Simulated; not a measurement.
# CH9GeNSi3 at 3 levels of theory: results, times and hardware

CH9GeNSi3 (SMILES N#C[SiH]([GeH3])[SiH2][SiH3]) has 15 atoms, and is taken here as neutral and with spin multiplicity 1. A run at the CCSD(T)/def2-SVP level (159 basis functions) finished in 2.3 min, on 2 threads of an Intel Xeon at 2.5 GHz (Skylake/Cascade Lake). Every run below took under five minutes.

Neighbour distances include: Ge–Si 2.38 Å, Si–Si 2.35 Å, Si–C 1.86 Å, C–N 1.17 Å. Single points, run with an electronic-structure code. Each run used 2 threads of an Intel Xeon at 2.5 GHz (Skylake/Cascade Lake).

| Method | Basis | Energy (hartree) | Correlation energy (hartree) | Wall time | Notes |
| --- | --- | --- | --- | --- | --- |
| MP2 | def2-TZVPP (362 functions) | −3040.76002 | −0.97278 | 75 s | 26 frozen orbitals |
| CCSD(T) | def2-SVP (159 functions) | −3040.02076 | −0.91506 | 2.3 min | 26 frozen orbitals |

No cost ratio is given, since the runs differ in settings.

Another geometry was used too. Neighbour distances include: Ge–Si 2.35 Å, Si–Si 2.32 to 2.34 Å, Si–C 1.87 Å, C–N 1.15 Å. Single point, run with an electronic-structure code. Settings: def2-SVP (159 functions); no search from other starts. r²SCAN-D4 took 11 s on 2 threads of an Intel Xeon at 2.5 GHz (Skylake/Cascade Lake). Result: energy −3042.98348 hartree, HOMO–LUMO gap 5.96 eV.

The CCSD(T)/def2-SVP run was launched with `dft run input.yaml --threads 2 --pin off --max-ram 5220MiB --events-out events.jsonl --progress --plain --runs-dir runs`.

Each time is the wall time of a single run on a shared host, where other jobs can slow it. The program was a development build of December 2026, and later builds may differ in speed. Unless noted, its times include a search for a lower state from other starts. Results belong to these settings; their convergence is not shown here.
